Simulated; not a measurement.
# How long does PBE0 take for GeTe2?

GeTe2 has 3 atoms, and is taken here as neutral and with spin multiplicity 3, which need not be its ground state. A run at the PBE0-D4/def2-TZVPD level (172 basis functions) finished in 20 s, on 4 threads of an Arm Neoverse N1. Every run below took under a minute.

Neighbour distances: Ge–Te 2.46 Å. Single points, run with an electronic-structure code. Settings: def2-TZVPD (172 functions); unrestricted; no search from other starts; core potential. Each one ran with 4 threads of an Arm Neoverse N1.
- PBE-D4 (started from an earlier run): 6.5 s; energy −2612.77391 hartree
- r²SCAN-D4 (started from an earlier run): 13 s; energy −2613.29123 hartree
- PBE0-D4: 20 s; energy −2612.85007 hartree

No ratio to PBE-D4 is drawn for r²SCAN-D4 or PBE0-D4, because of different settings or a start from an earlier run.

The PBE0-D4 run was launched with `dft run in.yaml --threads 4 --pin off --events-out ev --progress --plain --max-ram 3916MiB`.

Each time is the wall time of a single run on a shared host, where other jobs can slow it. The program was a development build of December 2026, and later builds may differ in speed. The results hold for the settings shown, and need not be converged.
